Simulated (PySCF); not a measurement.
# The cost of calculations on C11H15BrO

C11H15BrO (SMILES CCCCCc1cc(O)ccc1Br) has 28 atoms, and is taken here as neutral and with spin multiplicity 1. An NMR calculation at the B3LYP/pcSseg-1 level (320 basis functions) needed 4.3 min in PySCF, on 1 thread of an AMD EPYC 9R14 (Zen 4). Every run below took under ten minutes.

Neighbour distances include: C–Br 1.91 Å, C–O 1.36 Å, C–C 1.38 to 1.54 Å, O–H 0.96 Å. NMR calculations, computed with PySCF 2.14.0 (with in-house routines). Settings: pcSseg-1 (320 functions); density fitting. Hardware for each run: 1 thread of an AMD EPYC 9R14 (Zen 4).
- PBE: 5.9 min; mean C shielding 93.8 ppm, mean H shielding 28.84 ppm, HOMO–LUMO gap 4.06 eV
- B3LYP: 4.3 min; mean C shielding 91.4 ppm, mean H shielding 29.05 ppm, HOMO–LUMO gap 5.59 eV
- PBE0: 6.7 min; mean C shielding 97.8 ppm, mean H shielding 28.92 ppm, HOMO–LUMO gap 5.99 eV

No ratio to PBE is drawn for B3LYP or PBE0, because of possibly different loads on the hosts. A busy host probably lengthened the runs of PBE, B3LYP and PBE0.

Times are wall-clock times, each measured once on a shared host, where other jobs can slow it. The results hold for the settings shown, and need not be converged.
